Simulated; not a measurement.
C5H12ClGaO: results and run times by method

C5H12ClGaO (SMILES C[CH2][Ga]([Cl])[O]C(C)C) has 20 atoms, and is taken here as neutral and with spin multiplicity 1. A run at the CCSD(T)/def2-TZVPP level (444 basis functions) took 51 s, on one NVIDIA H100 GPU and 4 threads of an AMD EPYC 7R13 (Zen 3).

Neighbour distances include: Ga–Cl 2.16 Å, Ga–O 1.77 Å, Ga–C 1.95 Å, C–O 1.41 Å. Single points, computed with an electronic-structure code. Each one ran with one NVIDIA H100 GPU and 4 threads of an AMD EPYC 7R13 (Zen 3).

Method     Basis                       Energy (hartree)  Correlation energy (hartree)  HOMO–LUMO gap (eV)  Dipole (D)  Wall time  Notes
BLYP-D4    def2-TZVPP (444 functions)  −2658.21847       –                             5.12                –           3.1 s
revPBE-D4  def2-TZVPP (444 functions)  −2657.98351       –                             5.22                –           3.7 s
B97M-V     def2-TZVPP (444 functions)  −2657.74780       –                             5.61                –           5.0 s
r²SCAN-D4  def2-TZVPP (444 functions)  −2658.05546       –                             5.67                1.54        4.3 s      also forces
HF         def2-TZVPD (433 functions)  −2654.15118       –                             –                   1.36        11 s       also forces
HSE06-D4   def2-TZVPP (444 functions)  −2657.51052       –                             6.57                –           6.5 s
LC-ωPBE    def2-TZVPP (444 functions)  −2657.71249       –                             12.19               –           4.8 s
PBE0-D4    def2-TZVPP (444 functions)  −2657.53565       –                             7.34                –           3.3 s
PBE-QIDH   def2-TZVPP (444 functions)  −2657.06969       –                             –                   –           7.5 s      20 frozen orbitals
MP2        def2-QZVPP (861 functions)  −2656.09057       −1.87152                      –                   –           9.5 s      20 frozen orbitals
RPA@PBE    def2-TZVPP (444 functions)  −2656.53845       −2.49024                      –                   –           6.0 s      20 frozen orbitals
CCSD(T)    def2-TZVPP (444 functions)  −2655.81454       −1.66108                      –                   –           51 s       20 frozen orbitals

No ratio to BLYP-D4/def2-TZVPP is drawn for the higher levels, because of different settings or a GPU on a shared host.

The CCSD(T)/def2-TZVPP run was launched with:
    dft run in.yaml --threads 4 --pin off --events-out ev --progress --plain --max-ram 46080MiB --backend cuda --devices 0, --max-vram 37GiB

Times are wall-clock times, each measured once on a shared host, where other jobs can slow it. Other jobs may have used the GPU too. The times of the program are those of a development build of December 2026. Unless noted, its times include a search for a lower state from other starts. Results belong to these settings; their convergence is not shown here.
